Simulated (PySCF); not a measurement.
# The cost of calculations on C3H14Ge2OSi

C3H14Ge2OSi (SMILES CC(C)O[SiH2][GeH2][GeH3]) has 21 atoms, and is taken here as neutral and with spin multiplicity 1. An NMR calculation at the PBE0/pcSseg-1 level (244 basis functions) needed 68 s in PySCF, on 1 thread of an Arm Neoverse V1. Every run below took under five minutes.

Neighbour distances include: Ge–Ge 2.42 Å, Ge–Si 2.37 Å, Si–O 1.67 Å, C–O 1.42 Å. NMR calculations, computed with PySCF 2.14.0 (with in-house routines). Settings: pcSseg-1 (244 functions); density fitting. Hardware for each run: 1 thread of an Arm Neoverse V1.

| Method | Mean C shielding (ppm) | Mean H shielding (ppm) | HOMO–LUMO gap (eV) | Wall time | Notes |
| --- | --- | --- | --- | --- | --- |
| B97-2 | 143.2 | 28.57 | 7.18 | 55 s |  |
| PBE0 | 143.7 | 28.44 | 7.40 | 68 s | also field gradients |

No cost ratio is given, since the runs differ in settings.

Times are wall-clock times, each measured once on a shared host, where other jobs can slow it. Results belong to these settings; their convergence is not shown here.
